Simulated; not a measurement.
# The cost of calculations on Zn48O48F

The system is a supercell of composition Zn48O48F with a charge of −1 per cell. A run at the HSE06 level (97 atoms, 1×1×1 shifted k mesh) needed 56 s, on one NVIDIA GB300 GPU and 8 threads of an Arm Neoverse V2. Every run below took under a minute.

Cell: 97 atoms, edges of 9.690, 11.189 and 10.429 Å, angles of 90°, 11.66 Å³ per atom. Single points with forces, populations and analysis of states, computed with an electronic-structure code. Settings: a 1×1×1 shifted k mesh; no spin polarisation; symmetry off.

| Method | Basis | Gap (eV) | Largest force (eV/Å) | Wall time | Hardware |
| --- | --- | --- | --- | --- | --- |
| PBE | PAW, 420 eV | 1.86 | 0.092 | 4.5 s | 1 × NVIDIA H100 + 4 threads, AMD EPYC 7R13 (Zen 3) |
| r²SCAN | PAW, 500 eV | 2.25 | 0.088 | 8.6 s | 1 × NVIDIA H100 + 4 threads, AMD EPYC 7R13 (Zen 3) |
| HSE06 | PAW, 420 eV | 3.51 | 0.126 | 56 s | 1 × NVIDIA GB300 + 8 threads, Arm Neoverse V2 |

No ratio to PBE is drawn for r²SCAN or HSE06, since the runs differ in hardware or settings. The gap is 1.65 eV wider with HSE06 than with PBE.

The HSE06 run was launched with `dft run in.yaml --threads 8 --pin off --max-ram 118750MiB --runs-dir r --events-out ev --progress --plain --backend cuda --devices 0,`.

Each time is the wall time of a single run on a shared host, where other jobs can slow it. Other jobs may have used the GPU too. The times of the program are those of a development build of December 2026. Gaps lie between the cell's highest filled and lowest empty level on the k mesh. Results belong to these settings; their convergence is not shown here.
